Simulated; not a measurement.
# CH3BClSn at 3 levels of theory: results, times and hardware

CH3BClSn has 7 atoms, and is taken here with a charge of +1 and with spin multiplicity 1. A run at the CCSD(T)/def2-SVP level (87 basis functions) finished in 14 s, on 1 thread of an Intel Xeon at 2.5 GHz (Skylake/Cascade Lake).

Neighbour distances include: Sn–Cl 2.67 Å, Sn–C 2.25 Å, B–Sn 2.77 Å, B–Cl 1.87 Å. Single points, run with an electronic-structure code. Settings: core potential. Hardware for each run: 1 thread of an Intel Xeon at 2.5 GHz (Skylake/Cascade Lake).
- PBE0 (def2-TZVPD, 203 functions; also forces): 23 s; energy −738.84505 hartree, HOMO–LUMO gap 4.29 eV
- MP2 (def2-TZVPP, 196 functions; 11 frozen orbitals): 16 s; energy −737.72914 hartree, correlation energy −0.74527 hartree
- CCSD(T) (def2-SVP, 87 functions; 11 frozen orbitals): 14 s; energy −737.23887 hartree, correlation energy −0.48966 hartree

No ratio to PBE0/def2-TZVPD is drawn for MP2/def2-TZVPP or CCSD(T)/def2-SVP, since the runs differ in settings.

The CCSD(T)/def2-SVP run was launched with `dft run input.yaml --threads 1 --pin off --max-ram 2610MiB --events-out events.jsonl --progress --plain --runs-dir runs`.

Times are wall-clock times, each measured once on a host shared with other jobs, which makes it rough. The program was a development build of December 2026, and later builds may differ in speed. Unless noted, its times include a search for a lower state from other starts. The results hold for the settings shown, and need not be converged.
